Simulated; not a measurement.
# Timings for Au3H4: PBE, PBE0 and more

Au3H4 has 7 atoms, and is taken here as neutral and with spin multiplicity 2. A run at the PBE0-D4/def2-TZVPD level (165 basis functions) finished in 14 s, on 4 threads of an Arm Neoverse V1, building on an earlier run.

Neighbour distances: Au–Au 2.84 Å, Au–H 1.60 to 1.83 Å. Single points, computed with an electronic-structure code. Settings: def2-TZVPD (165 functions); unrestricted; no search from other starts; core potential; started from an earlier run. Each one ran with 4 threads of an Arm Neoverse V1.

| Method | Energy (hartree) | Wall time |
| --- | --- | --- |
| PBE-D4 | −409.72659 | 4.2 s |
| r²SCAN-D4 | −409.77942 | 9.5 s |
| PBE0-D4 | −409.56907 | 14 s |

No ratio to PBE-D4 is drawn for r²SCAN-D4 or PBE0-D4, because of a start from an earlier run.

The PBE0-D4 run was launched with `dft run in.yaml --threads 4 --pin off --events-out ev --progress --plain --max-ram 3916MiB`.

Each time is the wall time of a single run on a shared host, where other jobs can slow it. The times of the program are those of a development build of December 2026. The results hold for the settings shown, and need not be converged.
